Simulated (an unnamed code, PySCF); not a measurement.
Timings for C6H8: BLYP, CCSD(T) and more

C6H8 (SMILES C=C1C=CCC1) has 14 atoms, and is taken here as neutral and with spin multiplicity 1. A run at the CCSD(T)/def2-TZVPP level (298 basis functions) took 7.3 min in the unnamed code, on 4 threads of an Intel Xeon Platinum 8488C (Sapphire Rapids).

Neighbour distances: C–C 1.33 to 1.54 Å, C–H 1.08 to 1.10 Å. Single points, computed with the unnamed code. Each run used 4 threads of an Intel Xeon Platinum 8488C (Sapphire Rapids).

Method     Basis                       Energy (hartree)  Correlation energy (hartree)  HOMO–LUMO gap (eV)  Dipole (D)  Wall time  Notes
BLYP-D4    def2-TZVPP (298 functions)  −233.40970        –                             3.80                –           1.9 s
revPBE-D4  def2-TZVPP (298 functions)  −233.47342        –                             3.84                –           1.9 s
B97M-V     def2-TZVPP (298 functions)  −233.51485        –                             4.21                –           6.5 s
r²SCAN-D4  def2-TZVPP (298 functions)  −233.36058        –                             4.13                0.94        3.6 s      also forces
HSE06-D4   def2-TZVPP (298 functions)  −233.21032        –                             4.96                –           3.0 s
PBE0-D4    def2-TZVPP (298 functions)  −233.22503        –                             5.73                –           2.6 s
ωB97X-V    def2-TZVPP (298 functions)  −233.43520        –                             10.04               –           6.0 s
PBE-QIDH   def2-TZVPP (298 functions)  −233.17759        –                             –                   –           6.5 s      6 frozen orbitals
MP2        def2-QZVPP (582 functions)  −232.96005        −1.03357                      –                   –           30 s       6 frozen orbitals
RPA@PBE    def2-TZVPP (298 functions)  −233.45673        −1.59598                      –                   –           5.5 s      6 frozen orbitals
CCSD(T)    def2-TZVPP (298 functions)  −232.98097        −1.06464                      –                   –           7.3 min    6 frozen orbitals

With matching settings and hardware, PBE-QIDH/def2-TZVPP took about 3.3 times as long as BLYP-D4/def2-TZVPP, RPA@PBE/def2-TZVPP about 2.8 times and CCSD(T)/def2-TZVPP about 220 times. No ratio to BLYP-D4/def2-TZVPP is drawn for r²SCAN-D4/def2-TZVPP or MP2/def2-QZVPP, since the runs differ in settings.

Another geometry was used too. Neighbour distances: C–C 1.33 to 1.54 Å, C–H 1.08 to 1.09 Å. No bond of normal length joins C6H7 and H, which come within 1.94 Å. The geometry need not be a minimum. Single points, run with PySCF 2.14.0. Settings: 6-31G* (100 functions). Each one ran with 1 thread of an Intel Xeon at 2.7 GHz.

Method  Energy (hartree)  HOMO–LUMO gap (eV)  Dipole (D)  Notes
M06-L   −233.24469        3.28                1.82
B3LYP   −233.28428        4.53                1.77
B2PLYP  −232.99372        –                   –           6 frozen orbitals

The CCSD(T)/def2-TZVPP run was launched with:
    dft run in.yaml --threads 4 --pin off --events-out ev --progress --plain --max-ram 10444MiB

Times are wall-clock times, each measured once on a host shared with other jobs, which makes it rough. The times of the unnamed code are those of a development build of December 2026. Unless noted, its times include a search for a lower state from other starts. The results hold for the settings shown, and need not be converged.
